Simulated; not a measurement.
# Timings for SiNH3SF: BLYP, CCSD(T) and more

SiNH3SF (SMILES N[SiH](F)[S]) has 7 atoms, and is taken here as neutral and with spin multiplicity 2. A run at the CCSD(T)/def2-TZVPP level (188 basis functions) finished in 38 s, on 4 threads of an Intel Xeon 6975P-C (Granite Rapids). Every run below took under a minute.

Neighbour distances include: Si–S 2.11 Å, Si–F 1.60 Å, Si–N 1.69 Å, Si–H 1.48 Å. Single points, computed with an electronic-structure code. Settings: unrestricted. Each run used 4 threads of an Intel Xeon 6975P-C (Granite Rapids).

| Method | Basis | Energy (hartree) | Correlation energy (hartree) | Dipole (D) | Wall time | Notes |
| --- | --- | --- | --- | --- | --- | --- |
| BLYP-D4 | def2-TZVPP (188 functions) | −844.25344 | – | – | 2.2 s |  |
| revPBE-D4 | def2-TZVPP (188 functions) | −844.09564 | – | – | 2.2 s |  |
| B97M-V | def2-TZVPP (188 functions) | −844.04767 | – | – | 6.5 s |  |
| r²SCAN-D4 | def2-TZVPP (188 functions) | −844.14909 | – | 2.80 | 5.5 s | also forces |
| HSE06-D4 | def2-TZVPP (188 functions) | −843.83233 | – | – | 4.4 s |  |
| PBE0-D4 | def2-TZVPP (188 functions) | −843.85330 | – | – | 4.2 s |  |
| r²SCANh-D4 | def2-TZVPP (188 functions) | −844.13745 | – | – | 6.5 s |  |
| B2PLYP | def2-TZVPP (188 functions) | −843.92949 | – | – | 5.0 s | 12 frozen orbitals |
| MP2 | def2-QZVPP (344 functions) | −843.12487 | −0.78599 | – | 19 s | 12 frozen orbitals |
| RPA@PBE | def2-TZVPP (188 functions) | −843.43430 | −1.18843 | – | 4.3 s | 12 frozen orbitals |
| CCSD(T) | def2-TZVPP (188 functions) | −843.09621 | −0.78566 | – | 38 s | 12 frozen orbitals |

No ratio to BLYP-D4/def2-TZVPP is drawn for the higher levels, because of different settings or searches for a lower state.

The CCSD(T)/def2-TZVPP run was launched with `dft run in.yaml --threads 4 --pin off --events-out ev --progress --plain --max-ram 10444MiB`.

Each time is the wall time of a single run on a host shared with other jobs, which makes it rough. The times of the program are those of a development build of December 2026. Unless noted, its times include a search for a lower state from other starts. The results hold for the settings shown, and need not be converged.
